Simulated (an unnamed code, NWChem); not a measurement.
# C8H18: results and run times by method

C8H18 (SMILES CCCCC(C)(C)C) has 26 atoms, and is taken here as neutral and with spin multiplicity 1. A run at the CCSD(T)/def2-TZVPP level (500 basis functions) finished in 41 s in the unnamed code, on one NVIDIA H100 GPU and 4 threads of an AMD EPYC 7R13 (Zen 3).

Neighbour distances: C–C 1.52 to 1.54 Å, C–H 1.09 to 1.10 Å. Single points, computed with the unnamed code. Hardware for each run: one NVIDIA H100 GPU and 4 threads of an AMD EPYC 7R13 (Zen 3).

| Method | Basis | Energy (hartree) | Correlation energy (hartree) | HOMO–LUMO gap (eV) | Dipole (D) | Wall time | Notes |
| --- | --- | --- | --- | --- | --- | --- | --- |
| PBE-D4 | def2-TZVPP (500 functions) | −315.37447 | – | 7.41 | 0.05 | 10 s | also forces |
| r²SCAN-D4 | def2-TZVPP (500 functions) | −315.62004 | – | 8.33 | 0.04 | 9.5 s | also forces |
| B3LYP-D4 | def2-TZVPP (500 functions) | −315.86770 | – | 9.04 | 0.05 | 7.5 s | also forces |
| PBE0-D4 | def2-TZVPP (500 functions) | −315.44006 | – | 9.53 | – | 12 s |  |
| ωB97X-V | def2-TZVPP (500 functions) | −315.73737 | – | 13.75 | – | 10 s |  |
| B2PLYP | def2-TZVPP (500 functions) | −315.50343 | – | – | – | 11 s | 8 frozen orbitals |
| MP2 | def2-QZVPP (996 functions) | −315.07170 | −1.51208 | – | – | 17 s | 8 frozen orbitals |
| CCSD(T) | def2-TZVPP (500 functions) | −315.11898 | −1.57420 | – | – | 41 s | 8 frozen orbitals |

No ratio to PBE-D4/def2-TZVPP is drawn for the higher levels, because of different settings or a GPU on a shared host.

Neighbour distances: C–C 1.52 to 1.54 Å, C–H 1.09 to 1.10 Å. Single points with forces, run with NWChem 7.3.0.

| Method | Basis | Energy (hartree) | HOMO–LUMO gap (eV) | Dipole (D) | Hardware |
| --- | --- | --- | --- | --- | --- |
| PBE | 6-311G** (252 functions) | −315.31711 | 7.62 | 0.04 | 1 thread, Intel Xeon 6975P-C (Granite Rapids) |
| B3LYP | 6-31G** (202 functions) | −315.72529 | 10.21 | 0.03 | 1 thread, Intel Xeon Platinum 8488C (Sapphire Rapids) |

The CCSD(T)/def2-TZVPP run was launched with `dft run in.yaml --threads 4 --pin off --events-out ev --progress --plain --max-ram 66560MiB --backend cuda --devices 0, --max-vram 37GiB`.

Times are wall-clock times, each measured once on a shared host, where other jobs can slow it. Other jobs may have used the GPU too. The unnamed code was a development build of December 2026, and later builds may differ in speed. Unless noted, its times include a search for a lower state from other starts. The results hold for the settings shown, and need not be converged.
